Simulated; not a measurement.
# The cost of calculations on Cs3H2

Cs3H2 has 5 atoms, and is taken here as neutral and with spin multiplicity 2. A run at the CCSD(T)/def2-TZVPP level (136 basis functions) finished in 54 s, on 4 threads of an Arm Neoverse V2, building on an earlier run. Every run below took under a minute.

Neighbour distances: Cs–Cs 5.08 to 5.09 Å, Cs–H 2.68 to 2.71 Å. Single points, computed with an electronic-structure code. Settings: unrestricted; no search from other starts; core potential; started from an earlier run. Hardware for each run: 4 threads of an Arm Neoverse V2.
- PBE-D4 (def2-TZVP, 99 functions; also forces): 2.3 s; energy −61.64073 hartree, dipole 2.19 D
- r²SCAN-D4 (def2-TZVP, 99 functions): 4.6 s; energy −61.64540 hartree
- HSE06-D4 (def2-TZVP, 99 functions): 2.5 s; energy −61.61447 hartree
- PBE0-D4 (def2-TZVP, 99 functions): 2.4 s; energy −61.61983 hartree
- ωB97X-V (def2-TZVP, 99 functions): 11 s; energy −61.58066 hartree
- CCSD(T) (def2-TZVPP, 136 functions; no frozen orbitals): 54 s; energy −61.22525 hartree, correlation energy −0.53640 hartree

No ratio to PBE-D4/def2-TZVP is drawn for the higher levels, since the runs differ in settings.

The CCSD(T)/def2-TZVPP run was launched with `dft run in.yaml --threads 4 --pin off --events-out ev --progress --plain --max-ram 3916MiB`.

Times are wall-clock times, each measured once on a shared host, where other jobs can slow it. The times of the program are those of a development build of December 2026. Results belong to these settings; their convergence is not shown here.
